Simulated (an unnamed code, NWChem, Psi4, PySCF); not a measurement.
# Timings for C3H8S2: PBE, CCSD(T) and more

C3H8S2 (SMILES CCSSC) has 13 atoms, and is taken here as neutral and with spin multiplicity 1. A run at the CCSD(T)/def2-TZVPP level (289 basis functions) needed 65 s in the unnamed code, on 4 threads of an Intel Xeon 6975P-C (Granite Rapids).

Neighbour distances: S–S 2.03 Å, C–S 1.81 to 1.82 Å, C–C 1.51 Å, C–H 1.09 Å. Single points, computed with the unnamed code. Hardware for each run: 4 threads of an Intel Xeon 6975P-C (Granite Rapids).

| Method | Basis | Energy (hartree) | Correlation energy (hartree) | HOMO–LUMO gap (eV) | Dipole (D) | Wall time | Notes |
| --- | --- | --- | --- | --- | --- | --- | --- |
| BLYP-D4 | def2-TZVPP (289 functions) | −915.54379 | – | 4.41 | – | 1.4 s |  |
| revPBE-D4 | def2-TZVPP (289 functions) | −915.45326 | – | 4.47 | – | 1.3 s |  |
| B97M-V | def2-TZVPP (289 functions) | −915.39977 | – | 5.09 | – | 4.7 s |  |
| r²SCAN-D4 | def2-TZVPP (289 functions) | −915.47212 | – | 4.89 | 2.10 | 2.6 s | also forces |
| HSE06-D4 | def2-TZVPP (289 functions) | −915.16132 | – | 5.84 | – | 2.4 s |  |
| PBE0-D4 | def2-TZVPP (289 functions) | −915.18427 | – | 6.62 | – | 2.1 s |  |
| r²SCAN0-D4 | def2-TZVPP (289 functions) | −915.45423 | – | 6.90 | – | 3.0 s |  |
| B2PLYP | def2-TZVPP (289 functions) | −915.22615 | – | – | – | 3.8 s | 13 frozen orbitals |
| MP2 | def2-QZVPP (551 functions) | −914.37554 | −0.95082 | – | – | 18 s | 13 frozen orbitals |
| RPA@PBE | def2-TZVPP (289 functions) | −914.83654 | −1.49901 | – | – | 3.4 s | 13 frozen orbitals |
| CCSD(T) | def2-TZVPP (289 functions) | −914.38579 | −0.98954 | – | – | 65 s | 13 frozen orbitals |

On like hardware and at like settings, B2PLYP/def2-TZVPP took about 2.8 times as long as BLYP-D4/def2-TZVPP, RPA@PBE/def2-TZVPP about 2.5 times and CCSD(T)/def2-TZVPP about 48 times. No ratio to BLYP-D4/def2-TZVPP is drawn for r²SCAN-D4/def2-TZVPP or MP2/def2-QZVPP, since the runs differ in settings.

Another geometry was used too. Neighbour distances: S–S 2.03 Å, C–S 1.81 to 1.82 Å, C–C 1.51 Å, C–H 1.09 to 1.10 Å. Single points, computed with Psi4 1.11. Settings: cc-pVDZ (118 functions).

| Method | Energy (hartree) | Correlation energy (hartree) | HOMO–LUMO gap (eV) | Dipole (D) | Notes |
| --- | --- | --- | --- | --- | --- |
| PBE | −915.01066 | – | 4.54 | 1.99 |  |
| r²SCAN | −915.39859 | – | 4.99 | 2.13 | also forces |
| HF | −913.33070 | – | 13.53 | 2.24 | also forces |
| HSE06 | −915.14847 | – | 5.97 | 2.09 |  |
| B2PLYP | −915.09663 | – | – | – | 13 frozen orbitals; density fitting for correlation |
| MP2 | −914.03226 | −0.70155 | – | – | 13 frozen orbitals |
| MP3 | −914.09259 | −0.76189 | – | – | 13 frozen orbitals |
| CCSD | −914.10058 | −0.76988 | – | – | 13 frozen orbitals |

MP2 gives 91 % of the correlation energy of CCSD.

The geometry is the same as just above. Single points, computed with NWChem 7.3.0. Settings: cc-pVDZ (118 functions).

| Method | Energy (hartree) | Correlation energy (hartree) | HOMO–LUMO gap (eV) | Dipole (D) | Notes |
| --- | --- | --- | --- | --- | --- |
| PBE | −915.01066 | – | – | – | also forces |
| M06-L | −915.51093 | – | 4.96 | 2.13 | also forces |
| HF | −913.33070 | – | 13.53 | 2.24 | also forces |
| PBE0 | −915.10527 | – | 6.76 | 2.10 | also forces |
| B2PLYP | −915.09665 | – | – | – | 13 frozen orbitals |
| MP2 | −914.03226 | −0.70155 | – | – | 13 frozen orbitals; also forces |
| CCSD(T) | −914.12441 | −0.79371 | – | – | 13 frozen orbitals |

On like hardware and at like settings, PBE0 took about as long as M06-L. No ratio to M06-L is drawn for B2PLYP, MP2 or CCSD(T), since the runs differ in hardware and settings. MP2 gives 88 % of the correlation energy of CCSD(T).

Another geometry was used too. Neighbour distances: S–S 2.03 Å, C–S 1.80 to 1.82 Å, C–C 1.51 Å, C–H 1.09 Å. NMR calculations, run with PySCF 2.14.0 (with in-house routines). Settings: pcSseg-2 (306 functions); density fitting. Hardware for each run: 1 thread of an AMD EPYC 7R13 (Zen 3).

| Method | Mean C shielding (ppm) | Mean H shielding (ppm) | HOMO–LUMO gap (eV) |
| --- | --- | --- | --- |
| KT3 | 157.5 | 29.70 | 4.47 |
| ωB97X-D | 161.5 | 29.80 | 10.20 |

With matching settings and hardware, ωB97X-D took about as long as KT3.

The CCSD(T)/def2-TZVPP run was launched with `dft run in.yaml --threads 4 --pin off --events-out ev --progress --plain --max-ram 10444MiB`.

Each time is the wall time of a single run on a shared host, where other jobs can slow it. The times of the unnamed code are those of a development build of December 2026. Unless noted, its times include a search for a lower state from other starts. Results belong to these settings; their convergence is not shown here.
